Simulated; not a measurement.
# How long does CCSD(T) take for CH10ClNSi3?

CH10ClNSi3 (SMILES [SiH3]N[SiH2]C[SiH2]Cl) has 16 atoms, and is taken here as neutral and with spin multiplicity 1. A run at the CCSD(T)/def2-SVP level (150 basis functions) needed 24 s, on 4 threads of an Arm Neoverse V1.

Neighbour distances include: Si–Cl 2.08 Å, Si–N 1.74 Å, Si–C 1.87 to 1.88 Å, Si–H 1.49 to 1.50 Å. Single points, computed with an electronic-structure code. Hardware for each run: 4 threads of an Arm Neoverse V1.

| Method | Basis | Energy (hartree) | Correlation energy (hartree) | Wall time | Notes |
| --- | --- | --- | --- | --- | --- |
| MP2 | def2-TZVPP (370 functions) | −1425.59759 | −0.95210 | 11 s | 22 frozen orbitals |
| CCSD(T) | def2-SVP (150 functions) | −1424.91188 | −0.85057 | 24 s | 22 frozen orbitals |

No cost ratio is given, since the runs differ in settings.

Another geometry was used too. Neighbour distances include: Si–Cl 2.02 Å, Si–N 1.73 Å, Si–C 1.89 to 1.90 Å, Si–H 1.46 to 1.47 Å. Single point, computed with an electronic-structure code. Settings: def2-SVP (150 functions); no search from other starts. r²SCAN-D4 took 2.4 s on 4 threads of an Arm Neoverse V1. Result: energy −1426.99446 hartree.

The CCSD(T)/def2-SVP run was launched with `dft run input.yaml --threads 4 --pin off --max-ram 7830MiB --events-out events.jsonl --progress --plain --runs-dir runs`.

Times are wall-clock times, each measured once on a shared host, where other jobs can slow it. The times of the program are those of a development build of December 2026. Unless noted, its times include a search for a lower state from other starts. Results belong to these settings; their convergence is not shown here.
